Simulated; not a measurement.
The cost of calculations on Nb3Si

The system is a crystal of composition Nb3Si. A run at the r²SCAN0 level (4 atoms, 3×3×3 k mesh) took 14 s, on one NVIDIA H100 GPU and 2 threads of an AMD EPYC 7R13 (Zen 3). Every run below took under a minute.

Cell: 4 atoms, space group Pm-3m, edges of 4.220 Å, angles of 90°, 18.79 Å³ per atom. Single points with forces and stress, run with an electronic-structure code. Settings: no spin polarisation.

Method    Basis        k mesh  Gap (eV)  Pressure (GPa)  Wall time  Hardware
PBE       PAW, 420 eV  4×4×4   none      −14.9           2.7 s      1 thread, Intel Xeon at 2.5 GHz (Skylake/Cascade Lake)
r²SCAN    PAW, 500 eV  4×4×4   none      −16.4           3.2 s      1 thread, Arm Neoverse V1
HF        PAW, 420 eV  3×3×3   none      −11.2           11 s       1 × NVIDIA H100 + 2 threads, AMD EPYC 7R13 (Zen 3)
r²SCAN0   PAW, 500 eV  3×3×3   none      −20.0           14 s       1 × NVIDIA H100 + 2 threads, AMD EPYC 7R13 (Zen 3)
r²SCAN50  PAW, 500 eV  3×3×3   none      −22.4           20 s       1 × NVIDIA H100 + 2 threads, AMD EPYC 7R13 (Zen 3)
r²SCANh   PAW, 500 eV  3×3×3   none      −18.5           13 s       1 × NVIDIA H100 + 2 threads, AMD EPYC 7R13 (Zen 3)

No ratio to PBE is drawn for the higher levels, since the runs differ in hardware and settings.

The starting cell is the same as above. Relaxations of cell and atoms, run with an electronic-structure code. Settings: a 6×6×6 k mesh; no spin polarisation.

Method  Basis        Relaxed volume (Å³/atom)  Gap (eV)  Wall time  Hardware
PBE     PAW, 420 eV  16.87                     none      2.8 s      4 threads, Arm Neoverse V2
r²SCAN  PAW, 500 eV  16.75                     none      27 s       1 thread, Arm Neoverse V1

No ratio is drawn from the two times, since the runs differ in hardware and settings.

The r²SCAN (relaxation) run was launched with:
    dft run input.yaml --threads 1 --pin off --max-ram 2560MiB --backend cpu --events-out ev --progress --plain --runs-dir out

Times are wall-clock times, each measured once on a host shared with other jobs, which makes it rough. Other jobs may have used the GPU too. The program was a development build of December 2026, and later builds may differ in speed. The 3×3×3 mesh is coarse, and a denser one would cost more. The results hold for the settings shown, and need not be converged.
